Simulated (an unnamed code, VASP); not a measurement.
# What HSE06 cost for Ti16O31

The system is a supercell of composition Ti16O31 with a charge of +2 per cell. A run at the HSE06 level (47 atoms, 1×1×1 shifted k mesh) needed 13 s in the unnamed code, on one NVIDIA H100 GPU and 4 threads of an AMD EPYC 7R13 (Zen 3).

Cell: 47 atoms, edges of 9.183, 9.183 and 5.878 Å, angles of 90°, 10.55 Å³ per atom. Single point with forces, populations and analysis of states, computed with the unnamed code. Settings: plane waves to 420 eV with PAW; a 1×1×1 shifted k mesh; no spin polarisation; symmetry off. HSE06 took 13 s on one NVIDIA H100 GPU and 4 threads of an AMD EPYC 7R13 (Zen 3). Result: gap 3.75 eV, largest force 0.315 eV/Å.

Another structure of this composition: 47 atoms, edges of 8.573, 7.778 and 8.573 Å, angles of 111.9°, 111.1° and 109.4°, 8.87 Å³ per atom. Single point with forces, stress and field gradients, computed with VASP 6.6.1. Settings: plane waves to 520 eV with PAW (O, Ti_sv); a 3×3×3 k mesh; no spin polarisation. Result: no gap, largest force 6.791 eV/Å.

The forces show that the atoms are well away from equilibrium.

The HSE06 run was launched with `dft run in.yaml --threads 4 --pin off --max-ram 42750MiB --runs-dir r --events-out ev --progress --plain --backend cuda --devices 0, --max-vram 37GiB`.

Each time is the wall time of a single run on a host shared with other jobs, which makes it rough. Other jobs may have used the GPU too. The unnamed code was a development build of December 2026, and later builds may differ in speed. Gaps lie between the cell's highest filled and lowest empty level on the k mesh. The 1×1×1 mesh is coarse, and a denser one would cost more. Results belong to these settings; their convergence is not shown here.
